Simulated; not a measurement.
# C3H9ITi: results and run times by method

C3H9ITi has 14 atoms, and is taken here as neutral and with spin multiplicity 1. A run at the CCSD(T)/def2-SVP level (144 basis functions) needed 67 s, on 4 threads of an Intel Xeon at 2.5 GHz, building on an earlier run. Every run below took under five minutes.

Neighbour distances: Ti–I 2.59 Å, Ti–C 2.05 Å, C–H 1.11 Å. Single points, run with an electronic-structure code. Settings: no search from other starts. Each run used 4 threads of an Intel Xeon at 2.5 GHz.

| Method | Basis | Energy (hartree) | Correlation energy (hartree) | HOMO–LUMO gap (eV) | Dipole (D) | Wall time | Notes |
| --- | --- | --- | --- | --- | --- | --- | --- |
| PBE-D4 | def2-TZVP (242 functions) | −1266.60473 | – | 3.19 | 1.76 | 7.0 s | core potential; started from an earlier run; also forces |
| r²SCAN-D4 | def2-TZVP (242 functions) | −1267.01669 | – | 3.65 | – | 8.5 s | core potential; started from an earlier run |
| HF | STO-3G (69 functions) | −7808.07116 | – | 14.12 | – | 1.2 s |  |
| HSE06-D4 | def2-TZVP (242 functions) | −1266.63909 | – | 4.69 | – | 9.5 s | core potential; started from an earlier run |
| PBE0-D4 | def2-TZVP (242 functions) | −1266.65723 | – | 5.46 | – | 9.0 s | core potential; started from an earlier run |
| ωB97M-V | def2-TZVP (242 functions) | −1266.82152 | – | 9.74 | – | 22 s | core potential; started from an earlier run |
| MP2 | def2-TZVP (242 functions) | −1265.38515 | −1.41452 | – | – | 13 s | 12 frozen orbitals; core potential; started from an earlier run |
| RPA@PBE | def2-TZVP (242 functions) | −1265.99412 | −2.11804 | – | – | 16 s | 12 frozen orbitals; core potential; started from an earlier run |
| CCSD(T) | def2-SVP (144 functions) | −1264.68242 | −0.97019 | – | – | 67 s | 12 frozen orbitals; core potential; started from an earlier run |

No ratio to PBE-D4/def2-TZVP is drawn for the higher levels, since the runs differ in settings.

The CCSD(T)/def2-SVP run was launched with `dft run in.yaml --threads 4 --pin off --events-out ev --progress --plain --max-ram 4787MiB`.

Times are wall-clock times, each measured once on a host shared with other jobs, which makes it rough. The program was a development build of December 2026, and later builds may differ in speed. The results hold for the settings shown, and need not be converged.
